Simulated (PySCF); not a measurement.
# What BP86 and PBE0 cost for C5H3F2O2S

C5H3F2O2S (SMILES FC(F)Oc1ccoc1[S-]) has 13 atoms, and is taken here with a charge of −1 and with spin multiplicity 1. A TDDFT calculation at the PBE0/def2-SVPD level (243 basis functions) finished in 88 s in PySCF, on 1 thread of an Arm Neoverse N1. Every run below took under five minutes.

Neighbour distances include: C–S 1.69 Å, C–F 1.36 to 1.38 Å, C–O 1.34 to 1.41 Å, C–C 1.36 to 1.41 Å. TDDFT calculations with polarisability, computed with PySCF 2.14.0 (with in-house routines). Settings: density fitting. Each run used 1 thread of an Arm Neoverse N1.
- BP86 (6-311G**, 206 functions; 3 singlets and 5 triplets; Tamm–Dancoff): 70 s; lowest singlet excitation 4.09 eV, HOMO–LUMO gap 3.37 eV
- PBE0 (def2-SVPD, 243 functions; 6 singlets and 2 triplets): 88 s; lowest singlet excitation 4.00 eV, HOMO–LUMO gap 4.91 eV

No ratio is drawn from the two times, since the runs differ in settings.

Each time is the wall time of a single run on a shared host, where other jobs can slow it. Results belong to these settings; their convergence is not shown here.
